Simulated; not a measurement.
# CH4ClSi at 2 levels of theory: results, times and hardware

CH4ClSi (SMILES C[SiH].[Cl]) has 7 atoms, and is taken here as neutral and with spin multiplicity 2. A run at the r²SCAN-D4/def2-SVP level (70 basis functions) finished in 3.3 s, on 1 thread of an AMD EPYC 7R43 (Zen 3). Every run below took under ten seconds.

Neighbour distances: Si–C 1.87 Å, Si–H 1.47 Å, C–H 1.09 to 1.13 Å. No bond of normal length joins CH4Si and Cl, which come within 1.94 Å. Single points, run with an electronic-structure code. Settings: unrestricted. Hardware for each run: 1 thread of an AMD EPYC 7R43 (Zen 3).

| Method | Basis | Energy (hartree) | Wall time | Notes |
| --- | --- | --- | --- | --- |
| r²SCAN-D4 | def2-SVP (70 functions) | −789.73254 | 3.3 s | no search from other starts |
| HF | STO-3G (27 functions) | −779.78535 | 0.56 s |  |

No cost ratio is given, since the runs differ in settings. ⟨S²⟩ of the unrestricted determinant reaches 1.11, against 0.75 for a pure spin state.

The r²SCAN-D4/def2-SVP run was launched with `dft run input.yaml --threads 1 --pin off --max-ram 2610MiB --events-out events.jsonl --progress --plain --runs-dir runs`.

Each time is the wall time of a single run on a host shared with other jobs, which makes it rough. The times of the program are those of a development build of December 2026. Unless noted, its times include a search for a lower state from other starts. The results hold for the settings shown, and need not be converged.
